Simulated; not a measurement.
# C6H2N2O: results and run times by method

C6H2N2O (SMILES C#Cc1ocnc1C#N) has 11 atoms, and is taken here as neutral and with spin multiplicity 1. A run at the CCSD(T)/def2-SVP level (136 basis functions) took 60 s, on 2 threads of an Arm Neoverse V1.

Neighbour distances: C–O 1.36 to 1.37 Å, C–N 1.17 to 1.39 Å, C–C 1.23 to 1.42 Å, C–H 1.08 to 1.10 Å. Single points, computed with an electronic-structure code. Each run used 2 threads of an Arm Neoverse V1.

| Method | Basis | Energy (hartree) | Correlation energy (hartree) | Wall time | Notes |
| --- | --- | --- | --- | --- | --- |
| MP2 | def2-TZVPP (307 functions) | −413.69777 | −1.52371 | 19 s | 9 frozen orbitals |
| CCSD(T) | def2-SVP (136 functions) | −413.03036 | −1.32948 | 60 s | 9 frozen orbitals |

No cost ratio is given, since the runs differ in settings.

Another geometry was used too. Neighbour distances: C–O 1.34 to 1.35 Å, C–N 1.15 to 1.37 Å, C–C 1.20 to 1.40 Å, C–H 1.05 to 1.07 Å. Single point, run with an electronic-structure code. Settings: def2-SVP (136 functions); no search from other starts. r²SCAN-D4 took 3.3 s on 2 threads of an Arm Neoverse V1. Result: energy −413.91859 hartree, HOMO–LUMO gap 3.85 eV.

The CCSD(T)/def2-SVP run was launched with `dft run input.yaml --threads 2 --pin off --max-ram 5220MiB --events-out events.jsonl --progress --plain --runs-dir runs`.

Each time is the wall time of a single run on a shared host, where other jobs can slow it. The program was a development build of December 2026, and later builds may differ in speed. Unless noted, its times include a search for a lower state from other starts. Results belong to these settings; their convergence is not shown here.
